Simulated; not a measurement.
# How long does r²SCAN take for GeSbH2OF?

GeSbH2OF (SMILES [F][SbH2].[O+]#[Ge-]) has 6 atoms, and is taken here as neutral and with spin multiplicity 1. A run at the r²SCAN-D4/def2-SVP level (96 basis functions) finished in 2.9 s, on 1 thread of an Intel Xeon Platinum 8259CL (Cascade Lake). Every run below took under ten seconds.

Neighbour distances: Sb–F 2.12 Å, Ge–O 1.60 Å, Sb–H 1.68 to 1.73 Å. No bond of normal length joins SbH2F and GeO, which come within 2.43 Å. Single points, computed with an electronic-structure code. Each run used 1 thread of an Intel Xeon Platinum 8259CL (Cascade Lake).

| Method | Basis | Energy (hartree) | HOMO–LUMO gap (eV) | Wall time | Notes |
| --- | --- | --- | --- | --- | --- |
| r²SCAN-D4 | def2-SVP (96 functions) | −2493.13504 | 4.14 | 2.9 s | no search from other starts; core potential |
| HF | STO-3G (57 functions) | −8476.08003 | – | 1.2 s |  |

No cost ratio is given, since the runs differ in settings.

The r²SCAN-D4/def2-SVP run was launched with `dft run input.yaml --threads 1 --pin off --max-ram 2610MiB --events-out events.jsonl --progress --plain --runs-dir runs`.

Each time is the wall time of a single run on a host shared with other jobs, which makes it rough. The program was a development build of December 2026, and later builds may differ in speed. Unless noted, its times include a search for a lower state from other starts. The results hold for the settings shown, and need not be converged.
